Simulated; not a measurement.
# CHAlS at 2 levels of theory: results, times and hardware

CHAlS has 4 atoms, and is taken here with a charge of −1 and with spin multiplicity 2. A run at the r²SCAN-D4/def2-SVPD level (79 basis functions) finished in 6.3 s, on 1 thread of an Arm Neoverse V2. Every run below took under ten seconds.

Neighbour distances: Al–S 2.56 Å, Al–C 1.81 Å, S–H 1.33 Å. Single points, computed with an electronic-structure code. Settings: unrestricted. Hardware for each run: 1 thread of an Arm Neoverse V2.

| Method | Basis | Energy (hartree) | Wall time | Notes |
| --- | --- | --- | --- | --- |
| r²SCAN-D4 | def2-SVPD (79 functions) | −678.90653 | 6.3 s | no search from other starts |
| HF | STO-3G (24 functions) | −669.73375 | 0.42 s |  |

No ratio is drawn from the two times, since the runs differ in settings. ⟨S²⟩ of the unrestricted determinant reaches 2.01, against 0.75 for a pure spin state.

The r²SCAN-D4/def2-SVPD run was launched with `dft run input.yaml --threads 1 --pin off --max-ram 2610MiB --events-out events.jsonl --progress --plain --runs-dir runs`.

Each time is the wall time of a single run on a shared host, where other jobs can slow it. The times of the program are those of a development build of December 2026. Unless noted, its times include a search for a lower state from other starts. Results belong to these settings; their convergence is not shown here.
